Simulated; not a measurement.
What PBE and CCSD(T) cost for MoHO3Cl

MoHO3Cl has 6 atoms, and is taken here with a charge of +1 and with spin multiplicity 2. A run at the CCSD(T)/def2-SVP level (96 basis functions) needed 7.3 min, on 1 thread of an Arm Neoverse V1.

Neighbour distances: Mo–Cl 2.25 Å, Mo–O 1.67 to 1.86 Å, O–H 0.96 Å. Single points, computed with an electronic-structure code. Settings: def2-SVP (96 functions); unrestricted; core potential. Each run used 1 thread of an Arm Neoverse V1.

Method   Energy (hartree)  Correlation energy (hartree)  Wall time  Notes
PBE      −753.76540        –                             51 s
SVWN5    −750.96488        –                             41 s
HF       −751.55759        –                             38 s
MP2      −752.60154        −1.04395                      41 s       8 frozen orbitals
CCSD(T)  −752.66516        −1.10757                      7.3 min    8 frozen orbitals

No ratio to PBE is drawn for MP2 or CCSD(T), because of different settings or searches for a lower state. ⟨S²⟩ of the unrestricted determinant reaches 1.20, against 0.75 for a pure spin state. MP2 gives 94 % of the correlation energy of CCSD(T). The T1 diagnostic reaches 0.048, so coupled cluster is less dependable here than usual.

Another geometry was used too. Neighbour distances: Mo–Cl 2.37 Å, Mo–O 1.75 to 1.95 Å, O–H 1.01 Å. The geometry need not be a minimum. Single point with forces, run with an electronic-structure code. Settings: cc-pVTZ-DK (215 functions); unrestricted. r²SCAN50 took 74 s on 4 threads of an Arm Neoverse V1. Result: energy −4735.97932 hartree.

⟨S²⟩ of the unrestricted determinant reaches 1.05, against 0.75 for a pure spin state.

The CCSD(T)/def2-SVP run was launched with:
    dft run run.yaml --threads 1 --pin off --max-ram 2610MiB --events-out events.jsonl --progress --plain --runs-dir runs

Each time is the wall time of a single run on a host shared with other jobs, which makes it rough. The times of the program are those of a development build of December 2026. Unless noted, its times include a search for a lower state from other starts. The results hold for the settings shown, and need not be converged.
